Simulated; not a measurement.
# How long does r²SCAN take for BSiPH3?

BSiPH3 (SMILES [BH3-][P+]#[Si]) has 6 atoms, and is taken here as neutral and with spin multiplicity 2. A run at the r²SCAN-D4/def2-SVP level (65 basis functions) finished in 6.3 s, on 1 thread of an Intel Xeon at 2.5 GHz (Skylake/Cascade Lake).

Neighbour distances: Si–P 2.13 Å, B–P 2.01 Å, B–H 1.18 to 1.20 Å. Single points, computed with an electronic-structure code. Settings: unrestricted. Each run used 1 thread of an Intel Xeon at 2.5 GHz (Skylake/Cascade Lake).
- r²SCAN-D4 (def2-SVP, 65 functions; no search from other starts): 6.3 s; energy −657.08759 hartree
- HF (STO-3G, 26 functions): 2.1 s; energy −648.50760 hartree

No cost ratio is given, since the runs differ in settings.

The r²SCAN-D4/def2-SVP run was launched with `dft run input.yaml --threads 1 --pin off --max-ram 2610MiB --events-out events.jsonl --progress --plain --runs-dir runs`.

Each time is the wall time of a single run on a shared host, where other jobs can slow it. The program was a development build of December 2026, and later builds may differ in speed. Unless noted, its times include a search for a lower state from other starts. Results belong to these settings; their convergence is not shown here.
